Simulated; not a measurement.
# C4HfN4O4 at 11 levels of theory: results, times and hardware

C4HfN4O4 (SMILES O=C=[N][Hf]([N]=C=O)([N]=C=O)[N]=C=O) has 13 atoms, and is taken here as neutral and with spin multiplicity 1. A run at the CCSD(T)/def2-TZVPP level (428 basis functions) needed 47 s, on one NVIDIA H100 GPU and 4 threads of an AMD EPYC 7R13 (Zen 3). Every run below took under a minute.

Neighbour distances: Hf–N 2.02 Å, C–O 1.16 Å, C–N 1.20 Å. Single points, computed with an electronic-structure code. Settings: core potential. Hardware for each run: one NVIDIA H100 GPU and 4 threads of an AMD EPYC 7R13 (Zen 3).

| Method | Basis | Energy (hartree) | Correlation energy (hartree) | HOMO–LUMO gap (eV) | Wall time | Notes |
| --- | --- | --- | --- | --- | --- | --- |
| LDA | def2-TZVPP (428 functions) | −715.60259 | – | 4.71 | 3.2 s |  |
| BLYP-D4 | def2-TZVPP (428 functions) | −720.84891 | – | 4.77 | 3.6 s |  |
| B97M-V | def2-TZVPP (428 functions) | −720.82892 | – | 5.39 | 3.7 s |  |
| r²SCAN-D4 | def2-TZVPP (428 functions) | −720.62501 | – | 5.26 | 4.0 s | also forces |
| HSE06-D4 | def2-TZVPP (428 functions) | −720.14567 | – | 6.15 | 4.3 s |  |
| LC-ωPBE | def2-TZVPP (428 functions) | −720.46503 | – | 11.74 | 3.8 s |  |
| PBE0-D4 | def2-TZVPP (428 functions) | −720.17732 | – | 6.91 | 4.3 s |  |
| PBE-QIDH | def2-TZVPP (428 functions) | −719.97107 | – | – | 5.5 s | 12 frozen orbitals |
| MP2 | def2-QZVPP (765 functions) | −719.59359 | −2.75528 | – | 7.5 s | 12 frozen orbitals |
| RPA@PBE | def2-TZVPP (428 functions) | −720.42186 | −3.79053 | – | 4.7 s | 12 frozen orbitals |
| CCSD(T) | def2-TZVPP (428 functions) | −719.44834 | −2.63803 | – | 47 s | 12 frozen orbitals |

No ratio to LDA/def2-TZVPP is drawn for the higher levels, because of different settings or a GPU on a shared host.

The CCSD(T)/def2-TZVPP run was launched with `dft run in.yaml --threads 4 --pin off --events-out ev --progress --plain --max-ram 46080MiB --backend cuda --devices 0, --max-vram 37GiB`.

Each time is the wall time of a single run on a shared host, where other jobs can slow it. Other jobs may have used the GPU too. The program was a development build of December 2026, and later builds may differ in speed. Unless noted, its times include a search for a lower state from other starts. The results hold for the settings shown, and need not be converged.
